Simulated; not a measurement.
What PBE and RPA@PBE cost for SnH3O2Cl

SnH3O2Cl has 7 atoms, and is taken here with a charge of +1 and with spin multiplicity 2. A run at the RPA@PBE/def2-SVP level (87 basis functions) finished in 54 s, on 1 thread of an Arm Neoverse V1. Every run below took under five minutes.

Neighbour distances: Sn–Cl 2.32 Å, Sn–O 1.94 to 1.95 Å, Sn–H 1.69 Å, O–H 0.96 Å. Single points, run with an electronic-structure code. Settings: def2-SVP (87 functions); unrestricted; core potential. Each one ran with 1 thread of an Arm Neoverse V1.

Method    Energy (hartree)  Correlation energy (hartree)  Wall time  Notes
PBE       −825.81173        –                             38 s
SVWN5     −823.25690        –                             19 s
r²SCAN    −826.13106        –                             1.8 min
HF        −823.73574        –                             29 s
B3LYP     −826.22695        –                             73 s
PBE0      −825.83255        –                             57 s
ωB97M-V   −826.00604        –                             4.0 min
PBE-QIDH  −825.37764        –                             90 s       11 frozen orbitals
MP2       −824.30713        −0.57139                      33 s       11 frozen orbitals
RPA@PBE   −824.66056        −1.04474                      54 s       11 frozen orbitals

No ratio to PBE is drawn for the higher levels, because of searches for a lower state.

The RPA@PBE run was launched with:
    dft run job.yaml --threads 1 --pin off --max-ram 2610MiB --events-out events.jsonl --progress --plain --runs-dir runs

Times are wall-clock times, each measured once on a host shared with other jobs, which makes it rough. The times of the program are those of a development build of December 2026. Unless noted, its times include a search for a lower state from other starts. Results belong to these settings; their convergence is not shown here.
